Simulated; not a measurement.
# What HF and r²SCAN cost for CClGeO

CClGeO (SMILES Cl[C]1=[Ge][O]1) has 4 atoms, and is taken here as neutral and with spin multiplicity 2. A run at the r²SCAN-D4/def2-SVP level (78 basis functions) finished in 5.7 s, on 1 thread of an Intel Xeon at 2.5 GHz (Skylake/Cascade Lake). Every run below took under ten seconds.

Neighbour distances: Ge–O 2.05 Å, Ge–C 1.87 Å, C–Cl 1.68 Å, C–O 1.31 Å. Single points, run with an electronic-structure code. Settings: unrestricted. Each one ran with 1 thread of an Intel Xeon at 2.5 GHz (Skylake/Cascade Lake).

| Method | Basis | Energy (hartree) | Wall time | Notes |
| --- | --- | --- | --- | --- |
| r²SCAN-D4 | def2-SVP (78 functions) | −2649.88640 | 5.7 s | no search from other starts |
| HF | STO-3G (37 functions) | −2617.49545 | 2.2 s |  |

No cost ratio is given, since the runs differ in settings. ⟨S²⟩ of the unrestricted determinant reaches 1.07, against 0.75 for a pure spin state.

The r²SCAN-D4/def2-SVP run was launched with `dft run input.yaml --threads 1 --pin off --max-ram 2610MiB --events-out events.jsonl --progress --plain --runs-dir runs`.

Times are wall-clock times, each measured once on a shared host, where other jobs can slow it. The program was a development build of December 2026, and later builds may differ in speed. Unless noted, its times include a search for a lower state from other starts. Results belong to these settings; their convergence is not shown here.
